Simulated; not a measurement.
What LDA and CCSD(T) cost for CH4AlNO2

CH4AlNO2 has 9 atoms, and is taken here as neutral and with spin multiplicity 1. A run at the CCSD(T)/def2-TZVPP level (222 basis functions) finished in 2.7 min, on 2 threads of an Arm Neoverse V1. Every run below took under five minutes.

Neighbour distances include: Al–O 1.73 to 2.13 Å, C–O 1.23 Å, C–N 1.33 Å, O–H 0.96 Å. Single points, run with an electronic-structure code. Each run used 2 threads of an Arm Neoverse V1.

Method     Basis                       Energy (hartree)  Correlation energy (hartree)  HOMO–LUMO gap (eV)  Dipole (D)  Wall time  Notes
LDA        def2-TZVPP (222 functions)  −485.38730        –                             1.88                –           1.6 s
revPBE-D4  def2-TZVPP (222 functions)  −488.20508        –                             2.04                –           2.8 s
B97M-V     def2-TZVPP (222 functions)  −488.19884        –                             2.51                –           14 s
r²SCAN-D4  def2-TZVPP (222 functions)  −488.15980        –                             2.33                6.71        6.5 s      also forces
HSE06-D4   def2-TZVPP (222 functions)  −487.91553        –                             3.24                –           4.3 s
LC-ωPBE    def2-TZVPP (222 functions)  −488.07223        –                             8.80                –           3.6 s
PBE0-D4    def2-TZVPP (222 functions)  −487.93342        –                             4.03                –           3.9 s
PBE-QIDH   def2-TZVPP (222 functions)  −487.80148        –                             –                   –           8.0 s      9 frozen orbitals
MP2        def2-mTZVP (120 functions)  −487.18640        −0.75387                      –                   –           1.3 s      9 frozen orbitals
RPA@PBE    def2-TZVPP (222 functions)  −487.83405        −1.43205                      –                   –           10 s       9 frozen orbitals
CCSD(T)    def2-TZVPP (222 functions)  −487.43146        −0.96785                      –                   –           2.7 min    9 frozen orbitals

On like hardware and at like settings, PBE-QIDH/def2-TZVPP took about 4.9 times as long as LDA/def2-TZVPP, RPA@PBE/def2-TZVPP about 6.1 times and CCSD(T)/def2-TZVPP about 100 times. No ratio to LDA/def2-TZVPP is drawn for r²SCAN-D4/def2-TZVPP or MP2/def2-mTZVP, since the runs differ in settings.

The CCSD(T)/def2-TZVPP run was launched with:
    dft run in.yaml --threads 2 --pin off --events-out ev --progress --plain --max-ram 4352MiB

Each time is the wall time of a single run on a shared host, where other jobs can slow it. The program was a development build of December 2026, and later builds may differ in speed. Unless noted, its times include a search for a lower state from other starts. Results belong to these settings; their convergence is not shown here.
